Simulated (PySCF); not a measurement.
TaH2OCl5 at 9 levels of theory: results, times and hardware

TaH2OCl5 has 9 atoms, and is taken here as neutral and with spin multiplicity 1. A run at the CCSD(T)/def2-SVP level (146 basis functions) finished in 11 min in PySCF, on 2 threads of an Arm Neoverse V2.

Neighbour distances: Ta–Cl 2.26 to 2.35 Å, Ta–O 2.30 Å, O–H 0.96 Å. Single points, run with PySCF 2.14.0. Settings: density fitting; core potential. Hardware for each run: 2 threads of an Arm Neoverse V2.

Method     Basis                       Energy (hartree)  Correlation energy (hartree)  HOMO–LUMO gap (eV)  Dipole (D)  Wall time  Notes
PBE-D4     def2-TZVPP (325 functions)  −2433.93224       –                             3.25                3.31        56 s
SVWN5      def2-TZVPP (325 functions)  −2426.87672       –                             3.18                3.33        46 s
r²SCAN-D4  def2-TZVPP (325 functions)  −2434.76221       –                             3.62                3.41        2.0 min
B3LYP-D4   def2-TZVPP (325 functions)  −2435.00878       –                             4.79                3.37        64 s
PBE0-D4    def2-TZVPP (325 functions)  −2434.06363       –                             5.24                3.41        59 s
ωB97M-V    def2-TZVPP (325 functions)  −2434.67921       –                             9.40                3.41        3.5 min
PBE-QIDH   def2-TZVPP (325 functions)  −2433.53250       –                             –                   –           68 s       27 frozen orbitals
MP2        def2-TZVPP (325 functions)  −2431.94566       −1.59857                      –                   –           29 s       27 frozen orbitals
CCSD(T)    def2-SVP (146 functions)    −2430.67425       −1.23500                      –                   –           11 min     27 frozen orbitals

At the same numerical settings on the same kind of machine, ωB97M-V/def2-TZVPP took about 3.7 times as long as PBE-D4/def2-TZVPP, PBE-QIDH/def2-TZVPP about 1.2 times and MP2/def2-TZVPP about 0.52 times. A ratio under one can come from fewer iterations or a quieter host. No ratio to PBE-D4/def2-TZVPP is drawn for CCSD(T)/def2-SVP, since the runs differ in settings.

The CCSD(T)/def2-SVP run was launched with:
    python input.py

Each time is the wall time of a single run on a shared host, where other jobs can slow it. The results hold for the settings shown, and need not be converged.
